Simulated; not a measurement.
# How long does CCSD(T) take for AlBH4Se?

AlBH4Se has 7 atoms, and is taken here as neutral and with spin multiplicity 1. A run at the CCSD(T)/def2-TZVPP level (177 basis functions) needed 50 s, on 2 threads of an Arm Neoverse V2. Every run below took under a minute.

Neighbour distances include: Al–Se 2.44 Å, B–Se 2.15 Å, Al–B 2.54 Å, Se–H 1.47 Å. Single points, run with an electronic-structure code. Settings: def2-TZVPP (177 functions). Hardware for each run: 2 threads of an Arm Neoverse V2.
- PBE-D4: 2.2 s; energy −2670.60735 hartree
- r²SCAN-D4: 4.9 s; energy −2671.09176 hartree
- B3LYP-D4: 3.1 s; energy −2671.22345 hartree
- PBE0-D4: 3.1 s; energy −2670.71295 hartree, HOMO–LUMO gap 3.44 eV
- ωB97M-V: 12 s; energy −2670.97007 hartree
- CCSD(T) (15 frozen orbitals): 50 s; energy −2669.20772 hartree, correlation energy −0.52686 hartree

At the same numerical settings on the same kind of machine, r²SCAN-D4 took about 2.2 times as long as PBE-D4, ωB97M-V about 5.2 times and CCSD(T) about 23 times.

The CCSD(T) run was launched with `dft run in.yaml --threads 2 --pin off --events-out ev --progress --plain --max-ram 4352MiB`.

Times are wall-clock times, each measured once on a shared host, where other jobs can slow it. The times of the program are those of a development build of December 2026. Unless noted, its times include a search for a lower state from other starts. The results hold for the settings shown, and need not be converged.
